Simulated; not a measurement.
# VO2 at 3 levels of theory: results, times and hardware

VO2 has 3 atoms, and is taken here with a charge of +1 and with spin multiplicity 3, which need not be its ground state. A run at the PBE0-D4/def2-TZVP level (107 basis functions) finished in 6.0 s, on 4 threads of an Arm Neoverse V2. Every run below took under ten seconds.

Neighbour distances: V–O 1.60 Å. Single points, computed with an electronic-structure code. Settings: def2-TZVP (107 functions); unrestricted; no search from other starts. Each one ran with 4 threads of an Arm Neoverse V2.
- PBE-D4 (started from an earlier run): 1.9 s; energy −1093.80821 hartree
- r²SCAN-D4 (started from an earlier run): 4.1 s; energy −1094.06658 hartree
- PBE0-D4: 6.0 s; energy −1093.76968 hartree

No ratio to PBE-D4 is drawn for r²SCAN-D4 or PBE0-D4, because of different settings or a start from an earlier run.

The PBE0-D4 run was launched with `dft run in.yaml --threads 4 --pin off --events-out ev --progress --plain --max-ram 3916MiB`.

Times are wall-clock times, each measured once on a host shared with other jobs, which makes it rough. The times of the program are those of a development build of December 2026. Results belong to these settings; their convergence is not shown here.
